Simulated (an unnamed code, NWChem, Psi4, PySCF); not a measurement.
# How long does CCSD(T) take for P2?

P2 has 2 atoms, and is taken here with a charge of −1 and with spin multiplicity 2. A run at the CCSD(T)/def2-TZVPPD level (96 basis functions) took 16 s in the unnamed code, on 1 thread of an Intel Xeon Platinum 8488C (Sapphire Rapids).

Neighbour distances: P–P 1.89 Å. Single points, run with the unnamed code. Settings: unrestricted.

| Method | Basis | Energy (hartree) | Correlation energy (hartree) | Wall time | Hardware | Notes |
| --- | --- | --- | --- | --- | --- | --- |
| BLYP | def2-TZVPPD (96 functions) | −682.73208 | – | 4.8 s | 1 thread, Intel Xeon Platinum 8488C (Sapphire Rapids) |  |
| PBE | def2-TZVPPD (96 functions) | −682.41679 | – | 4.5 s | 1 thread, Intel Xeon Platinum 8488C (Sapphire Rapids) |  |
| r²SCAN | def2-TZVPPD (96 functions) | −682.67625 | – | 11 s | 1 thread, Intel Xeon Platinum 8488C (Sapphire Rapids) |  |
| HF | def2-TZVPPD (96 functions) | −681.48646 | – | 6.0 s | 1 thread, Intel Xeon Platinum 8488C (Sapphire Rapids) |  |
| HSE06 | def2-TZVPPD (96 functions) | −682.45509 | – | 7.8 s | 1 thread, Intel Xeon Platinum 8488C (Sapphire Rapids) |  |
| PBE0 | def2-TZVPPD (96 functions) | −682.46862 | – | 6.9 s | 1 thread, Intel Xeon Platinum 8488C (Sapphire Rapids) |  |
| ωB97M-V | def2-TZVPPD (96 functions) | −682.68677 | – | 25 s | 1 thread, Intel Xeon Platinum 8488C (Sapphire Rapids) |  |
| B2PLYP | def2-TZVPPD (96 functions) | −682.48283 | – | 8.1 s | 1 thread, Intel Xeon Platinum 8488C (Sapphire Rapids) | 10 frozen orbitals |
| MP2 | def2-TZVPPD (96 functions) | −681.75613 | −0.26967 | 6.0 s | 1 thread, Intel Xeon Platinum 8488C (Sapphire Rapids) | 10 frozen orbitals |
| RPA@PBE | def2-TZVPPD (96 functions) | −681.94406 | −0.48323 | 6.3 s | 1 thread, Intel Xeon Platinum 8488C (Sapphire Rapids) | 10 frozen orbitals |
| CCSD(T) | def2-TZVPPD (96 functions) | −681.80785 | −0.32139 | 16 s | 1 thread, Intel Xeon Platinum 8488C (Sapphire Rapids) | 10 frozen orbitals |
| CCSDT | STO-3G (18 functions) | −673.62167 | −0.08388 | 0.79 s | 1 thread, Arm Neoverse V2 | 10 frozen orbitals |
| CCSDT(Q) | STO-3G (18 functions) | −673.62274 | −0.08496 | 1.5 s | 1 thread, Arm Neoverse V2 | 10 frozen orbitals |
| CCSDTQ | STO-3G (18 functions) | −673.62343 | −0.08565 | 23 s | 1 thread, Arm Neoverse V2 | 10 frozen orbitals |
| full CI | STO-3G (18 functions) | −673.62347 | – | 0.33 s | 1 thread, Arm Neoverse V2 | 10 frozen orbitals |

No ratio to PBE/def2-TZVPPD is drawn for the higher levels, because of different hardware or settings or searches for a lower state. The highest filled level lies above zero in at least one run, where the extra charge is then held only by the finite basis. ⟨S²⟩ of the unrestricted determinant reaches 1.26, against 0.75 for a pure spin state. MP2/def2-TZVPPD gives 84 % of the correlation energy of CCSD(T)/def2-TZVPPD. The T1 diagnostic reaches 0.097, so coupled cluster is less dependable here than usual.

The geometry is the same as above. Single points, run with Psi4 1.11. Settings: def2-TZVPPD (96 functions); unrestricted.

| Method | Energy (hartree) | Correlation energy (hartree) | Hardware | Notes |
| --- | --- | --- | --- | --- |
| PBE | −682.41679 | – | 1 thread, Intel Xeon Platinum 8259CL (Cascade Lake) |  |
| r²SCAN | −682.67624 | – | 1 thread, AMD EPYC 7R43 (Zen 3) |  |
| HF | −681.48557 | – | 1 thread, AMD EPYC 9R45 (Zen 5) | also forces |
| B3LYP | −682.76466 | – | 1 thread, AMD EPYC 7R43 (Zen 3) |  |
| DSD-PBEP86 | −682.14681 | – | 1 thread, Intel Xeon at 2.8 GHz (Skylake/Cascade Lake) | 10 frozen orbitals; density fitting for correlation |
| MP2 | −681.76584 | −0.28027 | 1 thread, AMD EPYC 9R45 (Zen 5) | 10 frozen orbitals |
| MP3 | −681.78816 | −0.30259 | 1 thread, Intel Xeon at 2.8 GHz (Skylake/Cascade Lake) | 10 frozen orbitals |
| CCSD | −681.78775 | −0.30218 | 1 thread, AMD EPYC 9R45 (Zen 5) | 10 frozen orbitals |

The highest filled level lies above zero in at least one run, where the extra charge is then held only by the finite basis. MP2 gives 93 % of the correlation energy of CCSD.

The geometry is the same as above. Single points, run with NWChem 7.3.0. Settings: def2-TZVPPD (96 functions); unrestricted.

| Method | Energy (hartree) | Correlation energy (hartree) | Hardware | Notes |
| --- | --- | --- | --- | --- |
| PBE | −682.41679 | – | 1 thread, Intel Xeon Platinum 8488C (Sapphire Rapids) |  |
| r²SCAN | −682.67625 | – | 1 thread, Intel Xeon Platinum 8488C (Sapphire Rapids) |  |
| HF | −681.48557 | – | 1 thread, AMD EPYC 7B13 (Zen 3) |  |
| PBE0 | −682.46862 | – | 1 thread, Intel Xeon Platinum 8488C (Sapphire Rapids) |  |
| B2PLYP | −682.48283 | – | 1 thread, Intel Xeon Platinum 8488C (Sapphire Rapids) | 10 frozen orbitals |
| MP2 | −681.76584 | −0.28027 | 1 thread, AMD EPYC 7B13 (Zen 3) | 10 frozen orbitals |

The highest filled level lies above zero in at least one run, where the extra charge is then held only by the finite basis.

The geometry is the same as above. Single points, run with PySCF 2.14.0. Settings: def2-TZVPPD (96 functions); unrestricted. Hardware for each run: 1 thread of an Arm Neoverse V1.

| Method | Energy (hartree) | Correlation energy (hartree) | Notes |
| --- | --- | --- | --- |
| PBE | −682.41679 | – |  |
| r²SCAN | −682.67624 | – |  |
| PBE0 | −682.46862 | – |  |
| B2PLYP | −682.48283 | – | 10 frozen orbitals |
| CCSD(T) | −681.80836 | −0.32279 | 10 frozen orbitals |

The highest filled level lies above zero in at least one run, where the extra charge is then held only by the finite basis.

The CCSD(T)/def2-TZVPPD (unnamed code) run was launched with `dft run job.yaml --threads 1 --pin off --max-ram 3480MiB --events-out events.jsonl --progress --plain --runs-dir runs`.

Each time is the wall time of a single run on a host shared with other jobs, which makes it rough. The unnamed code was a development build of December 2026, and later builds may differ in speed. Unless noted, its times include a search for a lower state from other starts. The results hold for the settings shown, and need not be converged.
